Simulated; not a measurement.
What PBE and CCSD(T) cost for BSiH3Se

BSiH3Se has 6 atoms, and is taken here as neutral and with spin multiplicity 1. A run at the CCSD(T)/def2-TZVPP level (163 basis functions) needed 43 s, on 2 threads of an Arm Neoverse V2. Every run below took under a minute.

Neighbour distances: B–Se 1.91 Å, B–Si 1.80 Å, Se–H 1.50 Å, Si–H 1.50 Å. Single points, run with an electronic-structure code. Settings: def2-TZVPP (163 functions). Each one ran with 2 threads of an Arm Neoverse V2.

Method     Energy (hartree)  Correlation energy (hartree)  HOMO–LUMO gap (eV)  Wall time  Notes
PBE-D4     −2717.01236       –                             –                   2.2 s
r²SCAN-D4  −2717.49795       –                             –                   4.2 s
B3LYP-D4   −2717.62130       –                             –                   2.8 s
PBE0-D4    −2717.11017       –                             3.31                2.6 s
ωB97M-V    −2717.36482       –                             –                   10 s
CCSD(T)    −2715.59849       −0.56763                      –                   43 s       15 frozen orbitals

At the same numerical settings on the same kind of machine, r²SCAN-D4 took about 1.9 times as long as PBE-D4, ωB97M-V about 4.5 times and CCSD(T) about 19 times.

The CCSD(T) run was launched with:
    dft run in.yaml --threads 2 --pin off --events-out ev --progress --plain --max-ram 4352MiB

Times are wall-clock times, each measured once on a host shared with other jobs, which makes it rough. The program was a development build of December 2026, and later builds may differ in speed. Unless noted, its times include a search for a lower state from other starts. Results belong to these settings; their convergence is not shown here.
